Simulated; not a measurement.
# How long does PBE0 take for Pb2O?

Pb2O has 3 atoms, and is taken here with a charge of −1 and with spin multiplicity 2. A run at the PBE0-D4/def2-TZVPD level (152 basis functions) took 3.0 s, on 4 threads of an Arm Neoverse V2, building on an earlier run.

Neighbour distances: Pb–Pb 2.97 Å, Pb–O 2.12 Å. Single points, computed with an electronic-structure code. Settings: def2-TZVPD (152 functions); unrestricted; no search from other starts; core potential; started from an earlier run. Each run used 4 threads of an Arm Neoverse V2.
- PBE-D4: 2.1 s; energy −461.07418 hartree
- r²SCAN-D4: 9.5 s; energy −461.22143 hartree
- PBE0-D4: 3.0 s; energy −460.99048 hartree

No ratio to PBE-D4 is drawn for r²SCAN-D4 or PBE0-D4, because of a start from an earlier run. The highest filled level lies above zero in at least one run, where the extra charge is then held only by the finite basis.

The PBE0-D4 run was launched with `dft run in.yaml --threads 4 --pin off --events-out ev --progress --plain --max-ram 3916MiB`.

Each time is the wall time of a single run on a shared host, where other jobs can slow it. The program was a development build of December 2026, and later builds may differ in speed. The results hold for the settings shown, and need not be converged.
